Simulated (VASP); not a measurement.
# AuTlS2: results and run times by method

The system is a crystal of composition AuTlS2. A run at the PBE0 level (8 atoms, 4×4×1 k mesh) finished in 58 min in VASP, with 1 MPI rank on an Intel Xeon Platinum 8259CL (Cascade Lake).

Cell: 8 atoms, space group P6_3/mmc, edges of 3.459, 3.459 and 16.153 Å, angles of 90°, 90° and 60°, 20.92 Å³ per atom. Single points with forces and stress, computed with VASP 6.6.1. Settings: no spin polarisation.
- PBE (plane waves to 500 eV with PAW (Au, S, Tl_d); 6×6×2 mesh): 2.6 min with 1 MPI rank on an Intel Xeon; no gap, pressure 15.1 GPa, largest force 3.550 eV/Å
- PBE0 (plane waves to 400 eV with PAW (Au, S, Tl_d); 4×4×1 mesh): 58 min with 1 MPI rank on an Intel Xeon Platinum 8259CL (Cascade Lake); gap 0.72 eV, pressure 13.3 GPa, largest force 3.465 eV/Å

No ratio is drawn from the two times, since the runs differ in hardware and settings. The forces show that the atoms are well away from equilibrium. The time of PBE0 includes a first step with PBE, which took 24 s.

Each step of the PBE0 run was launched with `mpirun -np 1 vasp_std > vasp.out`.

Each time is the wall time of a single run on a host shared with other jobs, which makes it rough. Gaps are read on the k mesh, which can miss the band edges. Results belong to these settings; their convergence is not shown here.
